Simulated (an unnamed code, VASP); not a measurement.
# How long does HSE06 take for Rb2CrCl4?

The system is a crystal of composition Rb2CrCl4. A run at the HSE06 level (7 atoms, 2×2×2 k mesh) needed 12 min in VASP, with 1 MPI rank on an Intel Xeon Platinum 8488C (Sapphire Rapids).

Starting cell: 7 atoms, space group I4/mmm, edges of 8.259 Å, angles of 144.7°, 144.7° and 50.8°, 26.73 Å³ per atom. Relaxation of cell and atoms, run with the unnamed code. Further output: populations. Settings: plane waves to 420 eV with PAW; a 10×10×10 k mesh; spin-polarised; PBE. Result: relaxed volume 26.62 Å³/atom, no gap, net moment 4.00 μB.

Another cell: 7 atoms, space group I4/mmm, edges of 5.208, 5.208 and 8.793 Å, angles of 72.8°, 72.8° and 90°, 30.93 Å³ per atom. Single point with forces, stress and fields on a grid, computed with VASP 6.6.1. Settings: plane waves to 400 eV with PAW (Cl, Cr_pv, Rb_sv); a 2×2×2 k mesh; no spin polarisation. HSE06 took 12 min with 1 MPI rank on an Intel Xeon Platinum 8488C (Sapphire Rapids). Result: gap 0.86 eV, pressure 9.7 GPa, largest force 1.168 eV/Å.

The forces show that the atoms are well away from equilibrium. The time of HSE06 includes a first step with PBE, which took 32 s.

Each step of the HSE06 run was launched with `mpirun -np 1 vasp_std > vasp.out`.

Each time is the wall time of a single run on a shared host, where other jobs can slow it. Gaps are read on the k mesh, which can miss the band edges. Results belong to these settings; their convergence is not shown here.
